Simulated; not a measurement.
# La35ZrO54: results and run times by method

The system is a supercell of composition La35ZrO54. A run at the HSE06 level (90 atoms, 1×1×1 k mesh) needed 17 min, on 8 threads of an Arm Neoverse V2, building on an earlier run.

Cell: 90 atoms, edges of 11.822, 11.822 and 12.376 Å, angles of 90°, 90° and 120°, 16.64 Å³ per atom. Single points with forces, computed with an electronic-structure code. Settings: a 1×1×1 k mesh; spin-polarised; total moment held.

| Method | Basis | Gap (eV) | Largest force (eV/Å) | Net moment (μB) | Wall time | Hardware | Notes |
| --- | --- | --- | --- | --- | --- | --- | --- |
| PBE | PAW (an earlier set), 420 eV | 0.40 | 0.034 | 1.00 | 16 s | 8 threads, Arm Neoverse V2 | started from an earlier run |
| r²SCAN | PAW (an earlier set), 500 eV | 0.48 | 0.211 | 1.00 | 71 s | 8 threads, Arm Neoverse V2 |  |
| HSE06 | PAW (an earlier set), 420 eV | 0.86 | 0.426 | 1.00 | 17 min | 8 threads, Arm Neoverse V2 | started from an earlier run; also populations, field gradients and analysis of states |
| HSE06 | PAW (an earlier set), 420 eV | 0.86 | 0.426 | 1.00 | 1.7 min | 1 × NVIDIA H100 + 4 threads, AMD EPYC 7R13 (Zen 3) | started from an earlier run; also populations, field gradients and analysis of states |

No ratio to PBE is drawn for r²SCAN, HSE06 (CPU) or HSE06 (GPU), since the runs differ in hardware or settings. From PBE to HSE06 (CPU) the gap goes from 0.40 to 0.86 eV.

The HSE06 (CPU) run was launched with `dft run input.yaml --threads 8 --pin off --max-ram 19783MiB --backend cpu --events-out ev --progress --plain --runs-dir out`.

Times are wall-clock times, each measured once on a host shared with other jobs, which makes it rough. Other jobs may have used the GPU too. The times of the program are those of a development build of December 2026. With spin, its times can include a search for a lower state. Gaps lie between the cell's highest filled and lowest empty level on the k mesh. Results belong to these settings; their convergence is not shown here.
